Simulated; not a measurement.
# What HF and r²SCAN cost for C4H6N2OS

C4H6N2OS (SMILES COc1sncc1N) has 14 atoms, and is taken here as neutral and with spin multiplicity 1. A run at the r²SCAN-D4/def2-SVP level (146 basis functions) took 2.1 s, on 4 threads of an Arm Neoverse V1.

Neighbour distances include: N–S 1.63 Å, C–S 1.73 Å, C–O 1.35 to 1.41 Å, C–N 1.31 to 1.39 Å. Single points, run with an electronic-structure code. Hardware for each run: 4 threads of an Arm Neoverse V1.

| Method | Basis | Energy (hartree) | Wall time | Notes |
| --- | --- | --- | --- | --- |
| r²SCAN-D4 | def2-SVP (146 functions) | −738.32760 | 2.1 s | no search from other starts |
| HF | STO-3G (50 functions) | −727.56194 | 0.24 s |  |

No cost ratio is given, since the runs differ in settings.

The r²SCAN-D4/def2-SVP run was launched with `dft run input.yaml --threads 4 --pin off --max-ram 7830MiB --events-out events.jsonl --progress --plain --runs-dir runs`.

Each time is the wall time of a single run on a shared host, where other jobs can slow it. The times of the program are those of a development build of December 2026. Unless noted, its times include a search for a lower state from other starts. Results belong to these settings; their convergence is not shown here.
